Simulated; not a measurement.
# CH5BZn at 6 levels of theory: results, times and hardware

CH5BZn has 8 atoms, and is taken here as neutral and with spin multiplicity 1. A run at the CCSD(T)/def2-TZVPP level (196 basis functions) finished in 50 s, on 2 threads of an Intel Xeon Platinum 8259CL (Cascade Lake). Every run below took under a minute.

Neighbour distances: Zn–C 1.95 Å, Zn–B 2.08 Å, C–H 1.09 Å, B–H 1.20 Å. Single points, run with an electronic-structure code. Settings: def2-TZVPP (196 functions). Each run used 2 threads of an Intel Xeon Platinum 8259CL (Cascade Lake).
- PBE-D4: 2.3 s; energy −1844.95078 hartree
- r²SCAN-D4: 3.5 s; energy −1845.26244 hartree
- B3LYP-D4: 3.3 s; energy −1845.39503 hartree
- PBE0-D4: 3.5 s; energy −1844.98515 hartree, HOMO–LUMO gap 4.44 eV
- ωB97M-V: 8.0 s; energy −1845.17794 hartree
- CCSD(T) (11 frozen orbitals): 50 s; energy −1844.03662 hartree, correlation energy −0.80928 hartree

At the same numerical settings on the same kind of machine, r²SCAN-D4 took about 1.5 times as long as PBE-D4, ωB97M-V about 3.5 times and CCSD(T) about 21 times.

The CCSD(T) run was launched with `dft run in.yaml --threads 2 --pin off --events-out ev --progress --plain --max-ram 4352MiB`.

Each time is the wall time of a single run on a shared host, where other jobs can slow it. The times of the program are those of a development build of December 2026. Unless noted, its times include a search for a lower state from other starts. Results belong to these settings; their convergence is not shown here.
